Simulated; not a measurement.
# SiN2H2F at 2 levels of theory: results, times and hardware

SiN2H2F (SMILES N=[N+]=[SiH-].[F-]) has 6 atoms, and is taken here with a charge of −1 and with spin multiplicity 1. A run at the r²SCAN-D4/def2-SVPD level (103 basis functions) took 4.8 s, on 1 thread of an AMD EPYC (Zen 3). Every run below took under ten seconds.

Neighbour distances: Si–N 1.64 Å, N–N 1.25 Å, Si–H 1.52 Å, N–H 1.04 Å. No bond of normal length joins F and SiN2H2, which come within 2.03 Å. Single points, computed with an electronic-structure code. Each run used 1 thread of an AMD EPYC (Zen 3).
- r²SCAN-D4 (def2-SVPD, 103 functions; no search from other starts): 4.8 s; energy −499.61815 hartree, HOMO–LUMO gap 2.80 eV
- HF (STO-3G, 26 functions): 0.41 s; energy −491.84795 hartree

No cost ratio is given, since the runs differ in settings.

The r²SCAN-D4/def2-SVPD run was launched with `dft run input.yaml --threads 1 --pin off --max-ram 2610MiB --events-out events.jsonl --progress --plain --runs-dir runs`.

Each time is the wall time of a single run on a shared host, where other jobs can slow it. The times of the program are those of a development build of December 2026. Unless noted, its times include a search for a lower state from other starts. Results belong to these settings; their convergence is not shown here.
